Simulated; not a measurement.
# What HF and r²SCAN cost for C2H7BO2

C2H7BO2 (SMILES BOC(C)O) has 12 atoms, and is taken here as neutral and with spin multiplicity 1. A run at the r²SCAN-D4/def2-SVP level (105 basis functions) finished in 1.4 s, on 2 threads of an Arm Neoverse V2. Every run below took under ten seconds.

Neighbour distances include: C–O 1.39 to 1.41 Å, B–O 1.32 Å, C–C 1.53 Å, O–H 0.97 Å. Single points, run with an electronic-structure code. Each one ran with 2 threads of an Arm Neoverse V2.

| Method | Basis | Energy (hartree) | Wall time | Notes |
| --- | --- | --- | --- | --- |
| r²SCAN-D4 | def2-SVP (105 functions) | −255.41034 | 1.4 s | no search from other starts |
| HF | STO-3G (32 functions) | −250.98738 | 0.12 s |  |

No ratio is drawn from the two times, since the runs differ in settings.

The r²SCAN-D4/def2-SVP run was launched with `dft run input.yaml --threads 2 --pin off --max-ram 4350MiB --events-out events.jsonl --progress --plain --runs-dir runs`.

Each time is the wall time of a single run on a host shared with other jobs, which makes it rough. The times of the program are those of a development build of December 2026. Unless noted, its times include a search for a lower state from other starts. Results belong to these settings; their convergence is not shown here.
